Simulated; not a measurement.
# How long does r²SCAN50 take for CH4GaNO?

CH4GaNO has 8 atoms, and is taken here with a charge of +1 and with spin multiplicity 2. A run at the r²SCAN50/cc-pVTZ level (189 basis functions) needed 15 s, on 2 threads of an AMD EPYC 9R45 (Zen 5).

Neighbour distances include: Ga–N 1.81 Å, C–O 1.35 Å, C–N 1.24 Å, Ga–H 1.56 Å. Single point, computed with an electronic-structure code. Settings: def2-TZVPD (204 functions); unrestricted. PBEsol-D3(BJ) took 6.5 s on 2 threads of an AMD EPYC 9R45 (Zen 5). Result: energy −2092.51006 hartree.

Another geometry was used too. Neighbour distances include: Ga–N 1.74 Å, C–O 1.29 Å, C–N 1.19 Å, Ga–H 1.50 Å. The geometry need not be a minimum. Single point, computed with an electronic-structure code. Settings: cc-pVTZ (189 functions); restricted open-shell. r²SCAN50 took 15 s on 2 threads of an AMD EPYC 9R45 (Zen 5). Result: energy −2094.87402 hartree.

The r²SCAN50/cc-pVTZ run was launched with `dft run in.yaml --threads 2 --pin off --events-out ev --progress --plain --max-ram 4352MiB`.

Times are wall-clock times, each measured once on a host shared with other jobs, which makes it rough. The program was a development build of December 2026, and later builds may differ in speed. Unless noted, its times include a search for a lower state from other starts. Results belong to these settings; their convergence is not shown here.
